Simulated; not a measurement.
What HF and r²SCAN cost for CH4NNaSi

CH4NNaSi has 8 atoms, and is taken here as neutral and with spin multiplicity 1. A run at the r²SCAN-D4/def2-SVP level (81 basis functions) needed 1.8 s, on 2 threads of an Arm Neoverse V1. Every run below took under ten seconds.

Neighbour distances include: Na–Si 3.35 Å, Si–N 1.56 Å, Si–C 1.87 Å, Na–H 1.59 Å. Single points, run with an electronic-structure code. Each run used 2 threads of an Arm Neoverse V1.

Method     Basis                    Energy (hartree)  Wall time  Notes
r²SCAN-D4  def2-SVP (81 functions)  −546.56922        1.8 s      no search from other starts
HF         STO-3G (32 functions)    −538.65536        0.12 s

No cost ratio is given, since the runs differ in settings.

The r²SCAN-D4/def2-SVP run was launched with:
    dft run input.yaml --threads 2 --pin off --max-ram 4350MiB --events-out events.jsonl --progress --plain --runs-dir runs

Each time is the wall time of a single run on a host shared with other jobs, which makes it rough. The times of the program are those of a development build of December 2026. Unless noted, its times include a search for a lower state from other starts. The results hold for the settings shown, and need not be converged.
